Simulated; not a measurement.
# What PBE0 and PBE-QIDH cost for CH3F3HfSe

CH3F3HfSe has 9 atoms, and is taken here with a charge of −1 and with spin multiplicity 2. A run at the PBE-QIDH/def2-TZVPP level (270 basis functions) finished in 27 s, on 4 threads of an Intel Xeon 6975P-C (Granite Rapids). Every run below took under a minute.

Neighbour distances: Hf–Se 2.55 Å, Hf–F 1.90 to 1.91 Å, C–Se 1.98 Å, C–H 1.10 Å. Single point, run with an electronic-structure code. Settings: def2-SVPD (189 functions); unrestricted; no search from other starts; core potential. PBE0 took 14 s on 2 threads of an Intel Xeon Platinum 8488C (Sapphire Rapids). Result: energy −2788.14876 hartree.

Another geometry was used too. Neighbour distances: Hf–Se 2.56 Å, Hf–F 1.89 to 1.90 Å, C–Se 1.98 Å, C–H 1.09 Å. Single point, computed with an electronic-structure code. Settings: def2-TZVPP (270 functions); unrestricted; core potential. PBE-QIDH (13 frozen orbitals) took 27 s on 4 threads of an Intel Xeon 6975P-C (Granite Rapids). Result: energy −2788.40132 hartree.

The PBE-QIDH/def2-TZVPP run was launched with `dft run in.yaml --threads 4 --pin off --events-out ev --progress --plain --max-ram 11315MiB`.

Each time is the wall time of a single run on a host shared with other jobs, which makes it rough. The times of the program are those of a development build of December 2026. Unless noted, its times include a search for a lower state from other starts. The results hold for the settings shown, and need not be converged.
